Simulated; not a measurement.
# Timings for SnSi2NH7O: HF and r²SCAN

SnSi2NH7O (SMILES N[SiH]([SnH])O[SiH3]) has 12 atoms, and is taken here as neutral and with spin multiplicity 1. A run at the r²SCAN-D4/def2-SVP level (125 basis functions) finished in 3.3 s, on 2 threads of an Arm Neoverse V1. Every run below took under ten seconds.

Neighbour distances include: Sn–Si 2.62 Å, Si–O 1.60 to 1.67 Å, Si–N 1.73 Å, Sn–H 1.80 Å. Single points, run with an electronic-structure code. Hardware for each run: 2 threads of an Arm Neoverse V1.

| Method | Basis | Energy (hartree) | HOMO–LUMO gap (eV) | Wall time | Notes |
| --- | --- | --- | --- | --- | --- |
| r²SCAN-D4 | def2-SVP (125 functions) | −927.20652 | 1.70 | 3.3 s | no search from other starts; core potential |
| HF | STO-3G (62 functions) | −6666.16247 | – | 0.76 s |  |

No ratio is drawn from the two times, since the runs differ in settings.

The r²SCAN-D4/def2-SVP run was launched with `dft run input.yaml --threads 2 --pin off --max-ram 5220MiB --events-out events.jsonl --progress --plain --runs-dir runs`.

Each time is the wall time of a single run on a shared host, where other jobs can slow it. The times of the program are those of a development build of December 2026. Unless noted, its times include a search for a lower state from other starts. Results belong to these settings; their convergence is not shown here.
